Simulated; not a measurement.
# How long does r²SCAN take for BGeSiH2Br?

BGeSiH2Br (SMILES [GeH]#[Si]BBr) has 6 atoms, and is taken here as neutral and with spin multiplicity 1. A run at the r²SCAN-D4/def2-SVP level (106 basis functions) took 1.4 s, on 2 threads of an Intel Xeon Platinum 8375C (Ice Lake).

Neighbour distances include: Ge–Si 2.29 Å, B–Br 1.93 Å, B–Si 1.89 Å, Ge–H 1.63 Å. Single points, run with an electronic-structure code. Each run used 2 threads of an Intel Xeon Platinum 8375C (Ice Lake).
- r²SCAN-D4 (def2-SVP, 106 functions; no search from other starts): 1.4 s; energy −4965.91007 hartree, HOMO–LUMO gap 1.93 eV
- HF (STO-3G, 52 functions): 0.53 s; energy −4907.43931 hartree

No ratio is drawn from the two times, since the runs differ in settings.

The r²SCAN-D4/def2-SVP run was launched with `dft run input.yaml --threads 2 --pin off --max-ram 4350MiB --events-out events.jsonl --progress --plain --runs-dir runs`.

Times are wall-clock times, each measured once on a shared host, where other jobs can slow it. The program was a development build of December 2026, and later builds may differ in speed. Unless noted, its times include a search for a lower state from other starts. The results hold for the settings shown, and need not be converged.
